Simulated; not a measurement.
# How long does r²SCAN take for NaF?

The system is a periodic cell of composition NaF. A run at the r²SCAN level (64 atoms, 1×1×1 shifted k mesh) took 5.9 s, on one NVIDIA GB300 GPU and 8 threads of an Arm Neoverse V2. Every run below took under ten seconds.

Cell: 64 atoms, space group P1, edges of 9.325 Å, angles of 90°, 12.67 Å³ per atom. Single points with forces, populations and analysis of states, computed with an electronic-structure code. Settings: a 1×1×1 shifted k mesh; no spin polarisation; symmetry off. Each one ran with one NVIDIA GB300 GPU and 8 threads of an Arm Neoverse V2.

| Method | Basis | Gap (eV) | Largest force (eV/Å) | Wall time |
| --- | --- | --- | --- | --- |
| PBE | PAW, 420 eV | 6.04 | 1.651 | 4.6 s |
| r²SCAN | PAW, 500 eV | 6.81 | 1.626 | 5.9 s |

No cost ratio is given, since the runs differ in settings. The forces show that the atoms are well away from equilibrium.

Times are wall-clock times, each measured once on a shared host, where other jobs can slow it. Other jobs may have used the GPU too. The times of the program are those of a development build of December 2026. Gaps are read on the k mesh, which can miss the band edges. The results hold for the settings shown, and need not be converged.
